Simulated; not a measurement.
# What r²SCAN and CCSD(T) cost for C7H7NS

C7H7NS (SMILES C=Cc1cncc(S)c1) has 16 atoms, and is taken here as neutral and with spin multiplicity 1. A run at the CCSD(T)/def2-SVP level (165 basis functions) needed 2.9 min, on 2 threads of an Intel Xeon at 2.5 GHz (Skylake/Cascade Lake). Every run below took under five minutes.

Neighbour distances include: C–S 1.77 Å, C–N 1.34 Å, C–C 1.35 to 1.47 Å, S–H 1.36 Å. Single points, run with an electronic-structure code. Each run used 2 threads of an Intel Xeon at 2.5 GHz (Skylake/Cascade Lake).

| Method | Basis | Energy (hartree) | Correlation energy (hartree) | Wall time | Notes |
| --- | --- | --- | --- | --- | --- |
| MP2 | def2-TZVPP (388 functions) | −722.70302 | −1.47910 | 66 s | 13 frozen orbitals |
| CCSD(T) | def2-SVP (165 functions) | −722.05019 | −1.31924 | 2.9 min | 13 frozen orbitals |

No cost ratio is given, since the runs differ in settings.

Another geometry was used too. Neighbour distances include: C–S 1.76 Å, C–N 1.32 Å, C–C 1.33 to 1.46 Å, S–H 1.33 Å. Single point, run with an electronic-structure code. Settings: def2-SVP (165 functions); no search from other starts. r²SCAN-D4 took 8.1 s on 2 threads of an Intel Xeon at 2.5 GHz (Skylake/Cascade Lake). Result: energy −723.29626 hartree, HOMO–LUMO gap 3.64 eV.

The CCSD(T)/def2-SVP run was launched with `dft run input.yaml --threads 2 --pin off --max-ram 5220MiB --events-out events.jsonl --progress --plain --runs-dir runs`.

Each time is the wall time of a single run on a shared host, where other jobs can slow it. The program was a development build of December 2026, and later builds may differ in speed. Unless noted, its times include a search for a lower state from other starts. Results belong to these settings; their convergence is not shown here.
